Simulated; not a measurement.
# CH2NSb: results and run times by method

CH2NSb has 5 atoms, and is taken here as neutral and with spin multiplicity 1. A run at the r²SCAN-D4/def2-SVP level (64 basis functions) took 0.68 s, on 2 threads of an Intel Xeon 6975P-C (Granite Rapids). Every run below took under ten seconds.

Neighbour distances: C–Sb 2.12 Å, C–N 1.26 Å, N–H 1.02 Å, C–H 1.10 Å. Single points, computed with an electronic-structure code. Each run used 2 threads of an Intel Xeon 6975P-C (Granite Rapids).
- r²SCAN-D4 (def2-SVP, 64 functions; no search from other starts; core potential): 0.68 s; energy −334.16364 hartree
- HF (STO-3G, 39 functions): 0.30 s; energy −6343.54170 hartree

No cost ratio is given, since the runs differ in settings.

The r²SCAN-D4/def2-SVP run was launched with `dft run input.yaml --threads 2 --pin off --max-ram 4350MiB --events-out events.jsonl --progress --plain --runs-dir runs`.

Each time is the wall time of a single run on a host shared with other jobs, which makes it rough. The program was a development build of December 2026, and later builds may differ in speed. Unless noted, its times include a search for a lower state from other starts. The results hold for the settings shown, and need not be converged.
